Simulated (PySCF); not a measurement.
# C5H8PS at 2 levels of theory: results, times and hardware

C5H8PS (SMILES C=P(C)([S-])C#CC) has 15 atoms, and is taken here with a charge of −1 and with spin multiplicity 1. A TDDFT calculation at the CAM-B3LYP/def2-SVPD level (215 basis functions) took 56 s in PySCF, on 1 thread of an Intel Xeon at 2.7 GHz.

Neighbour distances: P–S 2.01 Å, C–P 1.73 to 1.85 Å, C–C 1.21 to 1.45 Å, C–H 1.09 to 1.10 Å. TDDFT calculation with polarisability, computed with PySCF 2.14.0 (with in-house routines). Settings: def2-SVPD (215 functions); density fitting. CAM-B3LYP (6 singlets) took 56 s on 1 thread of an Intel Xeon at 2.7 GHz. Result: lowest singlet excitation 4.01 eV, HOMO–LUMO gap 5.87 eV.

The geometry is the same as above. Single point, run with PySCF 2.14.0 (with in-house routines). Settings: ma-def2-SVP (174 functions); density fitting; continuum solvent, acetonitrile. ωB97X-D3(BJ) took 22 s on 1 thread of an Intel Xeon at 2.7 GHz. Result: energy −934.72939 hartree, HOMO–LUMO gap 8.88 eV.

Times are wall-clock times, each measured once on a host shared with other jobs, which makes it rough. The results hold for the settings shown, and need not be converged.
